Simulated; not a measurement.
# Timings for Cs3YO3: PBE and r²SCAN

The system is a crystal of composition Cs3YO3. A run at the r²SCAN level (14 atoms, 3×3×3 k mesh) took 80 s, on 1 thread of an Arm Neoverse V1.

Cell: 14 atoms, space group C2/m, edges of 7.513, 7.513 and 7.619 Å, angles of 95.7°, 95.7° and 116.2°, 27.06 Å³ per atom. Single points with forces, stress, populations and field gradients, run with an electronic-structure code. Settings: a 3×3×3 k mesh; no spin polarisation. Each run used 1 thread of an Arm Neoverse V1.
- PBE (plane waves to 420 eV with PAW): 31 s; gap 2.38 eV, pressure 1.0 GPa, largest force 0.121 eV/Å
- r²SCAN (plane waves to 500 eV with PAW; also fields on a grid): 80 s; gap 2.78 eV, pressure 0.0 GPa, largest force 0.045 eV/Å

No ratio is drawn from the two times, since the runs differ in settings.

The r²SCAN run was launched with `dft run input.yaml --threads 1 --pin off --max-ram 2560MiB --backend cpu --events-out ev --progress --plain --runs-dir out`.

Times are wall-clock times, each measured once on a shared host, where other jobs can slow it. The times of the program are those of a development build of December 2026. Gaps are read on the k mesh, which can miss the band edges. The results hold for the settings shown, and need not be converged.
